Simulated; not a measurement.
# How long does CCSD(T) take for C10H13Rh?

C10H13Rh has 24 atoms, and is taken here as neutral and with spin multiplicity 3, which need not be its ground state. A run at the CCSD(T)/def2-SVP level (236 basis functions) needed 28 s, on one NVIDIA H100 GPU and 2 threads of an AMD EPYC 7R13 (Zen 3), building on an earlier run. Every run below took under a minute.

Neighbour distances: Rh–C 2.14 to 2.34 Å, C–C 1.39 to 1.51 Å, C–H 1.10 to 1.11 Å. Single points, run with an electronic-structure code. Settings: unrestricted; no search from other starts. Each one ran with one NVIDIA H100 GPU and 2 threads of an AMD EPYC 7R13 (Zen 3).

| Method | Basis | Energy (hartree) | Correlation energy (hartree) | Wall time | Notes |
| --- | --- | --- | --- | --- | --- |
| PBE-D4 | def2-TZVP (428 functions) | −499.09577 | – | 3.2 s | density fitting; core potential; started from an earlier run |
| r²SCAN-D4 | def2-TZVP (428 functions) | −499.38390 | – | 4.2 s | density fitting; core potential; started from an earlier run |
| HF | STO-3G (90 functions) | −5021.29140 | – | 1.4 s |  |
| BHLYP-D4 | def2-TZVP (428 functions) | −499.18963 | – | 3.3 s | density fitting; core potential; started from an earlier run |
| PBE0-D4 | def2-TZVP (428 functions) | −499.09191 | – | 3.2 s | density fitting; core potential; started from an earlier run |
| r²SCANh-D4 | def2-TZVP (428 functions) | −499.34197 | – | 4.2 s | density fitting; core potential; started from an earlier run |
| MP2 | def2-TZVP (428 functions) | −498.17329 | −2.13619 | 3.6 s | 10 frozen orbitals; core potential; started from an earlier run |
| RPA@PBE | def2-TZVP (428 functions) | −499.20827 | −3.32305 | 5.5 s | 10 frozen orbitals; core potential; started from an earlier run |
| CCSD(T) | def2-SVP (236 functions) | −497.49205 | −1.89833 | 28 s | 10 frozen orbitals; core potential; started from an earlier run |

No ratio to PBE-D4/def2-TZVP is drawn for the higher levels, because of different settings or a start from an earlier run. ⟨S²⟩ of the unrestricted determinant reaches 2.55, against 2.00 for a pure spin state.

The CCSD(T)/def2-SVP run was launched with `dft run in.yaml --threads 2 --pin off --events-out ev --progress --plain --max-ram 22528MiB --backend cuda --devices 0, --max-vram 18GiB`.

Times are wall-clock times, each measured once on a host shared with other jobs, which makes it rough. Other jobs may have used the GPU too. The program was a development build of December 2026, and later builds may differ in speed. Results belong to these settings; their convergence is not shown here.
